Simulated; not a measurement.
# KNO3F at 7 levels of theory: results, times and hardware

KNO3F has 6 atoms, and is taken here with a charge of −1 and with spin multiplicity 1. A run at the MP2/def2-TZVP level (188 basis functions) took 24 s, on 1 thread of an Intel Xeon at 2.5 GHz (Skylake/Cascade Lake). Every run below took under a minute.

Neighbour distances: K–F 2.03 Å, K–O 2.28 Å, K–N 2.52 Å, N–O 1.21 to 1.23 Å. Single points, run with an electronic-structure code. Settings: def2-TZVP (188 functions). Hardware for each run: 1 thread of an Intel Xeon at 2.5 GHz (Skylake/Cascade Lake).

| Method | Energy (hartree) | Correlation energy (hartree) | Wall time | Notes |
| --- | --- | --- | --- | --- |
| BLYP-D4 | −980.33147 | – | 13 s |  |
| revPBE | −980.14217 | – | 15 s |  |
| HF | −977.72752 | – | 11 s |  |
| B3LYP-D3(BJ) | −980.37439 | – | 16 s |  |
| LC-ωPBE | −979.99536 | – | 22 s |  |
| ωB97X-V | −980.14417 | – | 50 s |  |
| MP2 | −979.08207 | −1.35454 | 24 s | 10 frozen orbitals |

No ratio to BLYP-D4 is drawn for the higher levels, because of possibly different loads on the hosts. A busy host probably lengthened several of these runs.

The MP2 run was launched with `dft run input.yaml --threads 1 --pin off --max-ram 2610MiB --events-out events.jsonl --progress --plain --runs-dir runs`.

Each time is the wall time of a single run on a shared host, where other jobs can slow it. The times of the program are those of a development build of December 2026. Unless noted, its times include a search for a lower state from other starts. Results belong to these settings; their convergence is not shown here.
